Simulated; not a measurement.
# What PBE and PBE0 cost for C12H10HfN2S2

C12H10HfN2S2 has 27 atoms, and is taken here as neutral and with spin multiplicity 3, which need not be its ground state. A run at the PBE0-D4/def2-TZVP level (608 basis functions) took 11 s, on one NVIDIA H100 GPU and 2 threads of an AMD EPYC 7R13 (Zen 3). Every run below took under a minute.

Neighbour distances include: Hf–N 2.09 Å, Hf–C 2.52 to 2.56 Å, C–S 1.59 Å, C–N 1.21 Å. Single points, computed with an electronic-structure code. Settings: def2-TZVP (608 functions); unrestricted; no search from other starts; density fitting; core potential. Each one ran with one NVIDIA H100 GPU and 2 threads of an AMD EPYC 7R13 (Zen 3).
- PBE-D4 (started from an earlier run): 7.0 s; energy −1416.51988 hartree
- r²SCAN-D4 (started from an earlier run): 11 s; energy −1417.17892 hartree
- PBE0-D4: 11 s; energy −1416.55899 hartree

No ratio to PBE-D4 is drawn for r²SCAN-D4 or PBE0-D4, because of different settings or a start from an earlier run.

The PBE0-D4 run was launched with `dft run in.yaml --threads 2 --pin off --events-out ev --progress --plain --max-ram 22528MiB --backend cuda --devices 0, --max-vram 18GiB`.

Times are wall-clock times, each measured once on a host shared with other jobs, which makes it rough. Other jobs may have used the GPU too. The program was a development build of December 2026, and later builds may differ in speed. The results hold for the settings shown, and need not be converged.
